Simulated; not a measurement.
# How long does r²SCAN take for C2H8BSeZn?

C2H8BSeZn (SMILES CBC[SeH+][ZnH]) has 13 atoms, and is taken here with a charge of +1 and with spin multiplicity 1. A run at the r²SCAN-D4/def2-SVP level (145 basis functions) needed 6.0 s, on 2 threads of an Intel Xeon at 2.5 GHz (Skylake/Cascade Lake).

Neighbour distances include: Zn–Se 2.57 Å, C–Se 1.98 Å, B–C 1.57 to 1.58 Å, Se–H 1.45 Å. Single points, run with an electronic-structure code. Each one ran with 2 threads of an Intel Xeon at 2.5 GHz (Skylake/Cascade Lake).

| Method | Basis | Energy (hartree) | Wall time | Notes |
| --- | --- | --- | --- | --- |
| r²SCAN-D4 | def2-SVP (145 functions) | −4285.84813 | 6.0 s | no search from other starts |
| HF | STO-3G (59 functions) | −4234.45474 | 3.9 s |  |

No ratio is drawn from the two times, since the runs differ in settings.

The r²SCAN-D4/def2-SVP run was launched with `dft run input.yaml --threads 2 --pin off --max-ram 4350MiB --events-out events.jsonl --progress --plain --runs-dir runs`.

Each time is the wall time of a single run on a shared host, where other jobs can slow it. The times of the program are those of a development build of December 2026. Unless noted, its times include a search for a lower state from other starts. The results hold for the settings shown, and need not be converged.
